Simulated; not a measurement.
# What PBE and CCSD(T) cost for CH6ClGaN2

CH6ClGaN2 (SMILES NC[NH][GaH][Cl]) has 11 atoms, and is taken here as neutral and with spin multiplicity 1. A run at the CCSD(T)/def2-TZVPP level (267 basis functions) needed 4.1 min, on 4 threads of an Arm Neoverse V2. Every run below took under five minutes.

Neighbour distances include: Ga–Cl 2.15 Å, Ga–N 1.81 Å, C–N 1.44 to 1.45 Å, Ga–H 1.55 Å. Single points, run with an electronic-structure code. Each run used 4 threads of an Arm Neoverse V2.

| Method | Basis | Energy (hartree) | Correlation energy (hartree) | HOMO–LUMO gap (eV) | Dipole (D) | Wall time | Notes |
| --- | --- | --- | --- | --- | --- | --- | --- |
| PBE-D4 | def2-TZVPP (267 functions) | −2535.75745 | – | 4.05 | 1.59 | 2.4 s | also forces |
| r²SCAN-D4 | def2-TZVPP (267 functions) | −2536.29458 | – | 4.56 | 1.57 | 4.9 s | also forces |
| PBE0-D4 | def2-TZVPP (267 functions) | −2535.84607 | – | 6.15 | – | 3.4 s |  |
| ωB97M-V | def2-TZVPP (267 functions) | −2536.22574 | – | 10.17 | 1.32 | 12 s | also forces |
| ωB97X-V | def2-TZVPP (267 functions) | −2536.12830 | – | 10.47 | – | 8.5 s |  |
| B2PLYP | def2-TZVPP (267 functions) | −2535.80053 | – | – | – | 6.0 s | 17 frozen orbitals |
| MP2 | def2-QZVPP (510 functions) | −2534.53711 | −1.32298 | – | – | 24 s | 17 frozen orbitals |
| CCSD(T) | def2-TZVPP (267 functions) | −2534.24638 | −1.09285 | – | – | 4.1 min | 17 frozen orbitals |

On like hardware and at like settings, r²SCAN-D4/def2-TZVPP took about 2.0 times as long as PBE-D4/def2-TZVPP, and ωB97M-V/def2-TZVPP about 5.0 times. No ratio to PBE-D4/def2-TZVPP is drawn for the other higher levels, since the runs differ in settings.

The CCSD(T)/def2-TZVPP run was launched with `dft run in.yaml --threads 4 --pin off --events-out ev --progress --plain --max-ram 10444MiB`.

Times are wall-clock times, each measured once on a shared host, where other jobs can slow it. The times of the program are those of a development build of December 2026. Unless noted, its times include a search for a lower state from other starts. The results hold for the settings shown, and need not be converged.
